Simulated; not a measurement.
# The cost of calculations on Mg63VSi32

The system is a supercell of composition Mg63VSi32 with a charge of +2 per cell. A run at the HSE06 level (96 atoms, 1×1×1 shifted k mesh) took 4.3 min, on one NVIDIA GB200 GPU and 8 threads of an Arm Neoverse V2.

Cell: 96 atoms, edges of 12.649 Å, angles of 90°, 21.08 Å³ per atom. Single point with forces, populations and analysis of states, run with an electronic-structure code. Settings: plane waves to 420 eV with PAW; a 1×1×1 shifted k mesh; spin-polarised; symmetry off. HSE06 took 4.3 min on one NVIDIA GB200 GPU and 8 threads of an Arm Neoverse V2. Result: largest force 0.734 eV/Å.

At one k point in this cell, the results of HSE06 may be off. The forces show that the atoms are well away from equilibrium.

Starting cell: 96 atoms, edges of 12.649 Å, angles of 90°, 21.08 Å³ per atom. Its atoms' positions may differ from those above. Relaxation of the atoms, computed with an electronic-structure code. Further output: populations. Settings: plane waves to 420 eV with PAW; a 1×1×1 shifted k mesh; spin-polarised; symmetry off. PBEsol took 6.6 s on one NVIDIA GB200 GPU and 8 threads of an Arm Neoverse V2. Result: no gap, net moment 1.00 μB.

The HSE06 run was launched with `dft run in.yaml --threads 8 --pin off --max-ram 118750MiB --runs-dir r --events-out ev --progress --plain --backend cuda --devices 0, --max-vram 170GiB`.

Each time is the wall time of a single run on a shared host, where other jobs can slow it. Other jobs may have used the GPU too. The times of the program are those of a development build of December 2026. With spin, its times can include a search for a lower state. The 1×1×1 mesh is coarse, and a denser one would cost more. Results belong to these settings; their convergence is not shown here.
